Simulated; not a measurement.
# Timings for B2SiH5O: PBE, CCSD(T) and more

B2SiH5O (SMILES BBO[SiH2+]) has 9 atoms, and is taken here with a charge of +1 and with spin multiplicity 1. A run at the CCSD(T)/def2-TZVPP level (205 basis functions) took 52 s, on 2 threads of an Intel Xeon Platinum 8259CL (Cascade Lake). Every run below took under a minute.

Neighbour distances include: Si–O 1.55 Å, B–O 1.39 Å, B–B 1.67 Å, Si–H 1.47 Å. Single points, run with an electronic-structure code. Settings: def2-TZVPP (205 functions). Each run used 2 threads of an Intel Xeon Platinum 8259CL (Cascade Lake).

| Method | Energy (hartree) | Correlation energy (hartree) | HOMO–LUMO gap (eV) | Wall time | Notes |
| --- | --- | --- | --- | --- | --- |
| PBE-D4 | −416.86321 | – | – | 3.3 s |  |
| r²SCAN-D4 | −417.08363 | – | – | 4.8 s |  |
| B3LYP-D4 | −417.23454 | – | – | 3.2 s |  |
| PBE0-D4 | −416.90653 | – | 4.44 | 3.6 s |  |
| ωB97M-V | −417.10904 | – | – | 11 s |  |
| CCSD(T) | −416.46854 | −0.57822 | – | 52 s | 8 frozen orbitals |

At the same numerical settings on the same kind of machine, r²SCAN-D4 took about 1.5 times as long as PBE-D4, ωB97M-V about 3.2 times and CCSD(T) about 16 times.

The CCSD(T) run was launched with `dft run in.yaml --threads 2 --pin off --events-out ev --progress --plain --max-ram 4352MiB`.

Each time is the wall time of a single run on a host shared with other jobs, which makes it rough. The program was a development build of December 2026, and later builds may differ in speed. Unless noted, its times include a search for a lower state from other starts. The results hold for the settings shown, and need not be converged.
